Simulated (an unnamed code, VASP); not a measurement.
# What PBE and HSE06 cost for Mg2ZnP2

The system is a crystal of composition Mg2ZnP2. A run at the HSE06 level (5 atoms, 6×6×2 k mesh) needed 60 s in the unnamed code, on 4 threads of an Arm Neoverse V1.

Cell: 5 atoms, space group P3m1, edges of 4.015, 4.015 and 6.550 Å, angles of 90°, 90° and 120°, 18.29 Å³ per atom. Single points with forces, stress and bands on a path, computed with the unnamed code. Settings: no spin polarisation. Each run used 4 threads of an Arm Neoverse V1.
- PBE (plane waves to 420 eV with PAW; 12×12×4 mesh; also fields on a grid): 9.3 s; gap 1.06 eV, pressure 1.4 GPa, largest force 0.164 eV/Å
- r²SCAN (plane waves to 500 eV with PAW; 12×12×4 mesh): 16 s; gap 1.47 eV, pressure 0.0 GPa, largest force 0.003 eV/Å
- HSE06 (plane waves to 420 eV with PAW; 6×6×2 mesh): 60 s; gap 1.86 eV, pressure 0.4 GPa, largest force 0.088 eV/Å
- PBE0 (plane waves to 420 eV with PAW; 6×6×2 mesh): 57 s; gap 2.53 eV, pressure 0.3 GPa, largest force 0.070 eV/Å

No ratio to PBE is drawn for r²SCAN, HSE06 or PBE0, since the runs differ in settings.

Starting cell: 5 atoms, space group P3m1, edges of 4.014, 4.014 and 6.544 Å, angles of 90°, 90° and 120°, 18.26 Å³ per atom. Relaxation of cell and atoms, computed with VASP 6.6.1. Settings: plane waves to 600 eV with PAW (Mg, P, Zn); an 8×8×4 k mesh; no spin polarisation; r²SCAN. Result: relaxed volume 18.21 Å³/atom, gap 1.50 eV.

The HSE06 run was launched with `dft run input.yaml --threads 4 --pin off --max-ram 5529MiB --backend cpu --events-out ev --progress --plain --runs-dir out`.

Each time is the wall time of a single run on a host shared with other jobs, which makes it rough. The unnamed code was a development build of December 2026, and later builds may differ in speed. Gaps are read on the k mesh, which can miss the band edges. Results belong to these settings; their convergence is not shown here.
